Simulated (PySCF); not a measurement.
# What PBE and PBE0 cost for C6H10O2

C6H10O2 (SMILES CC(C=O)C(C)C=O) has 18 atoms, and is taken here as neutral and with spin multiplicity 1. An NMR calculation at the PBE0/pcSseg-1 level (186 basis functions) needed 27 s in PySCF, on 1 thread of an Arm Neoverse V1.

Neighbour distances: C–O 1.20 Å, C–C 1.51 to 1.54 Å, C–H 1.09 to 1.11 Å. NMR calculation, computed with PySCF 2.14.0 (with in-house routines). Settings: pcSseg-1 (186 functions); density fitting. PBE0 took 27 s on 1 thread of an Arm Neoverse V1. Result: mean C shielding 95.1 ppm, mean H shielding 28.65 ppm, HOMO–LUMO gap 6.30 eV.

Neighbour distances: C–O 1.20 Å, C–C 1.51 to 1.54 Å, C–H 1.09 to 1.11 Å. Single point, run with PySCF 2.14.0 (with in-house routines). Settings: def2-SVP (162 functions); density fitting; continuum solvent, dichloromethane. PBE took 11 s on 1 thread of an Arm Neoverse V1. Result: energy −384.33510 hartree, HOMO–LUMO gap 3.49 eV, dipole 5.74 D.

Each time is the wall time of a single run on a shared host, where other jobs can slow it. The results hold for the settings shown, and need not be converged.
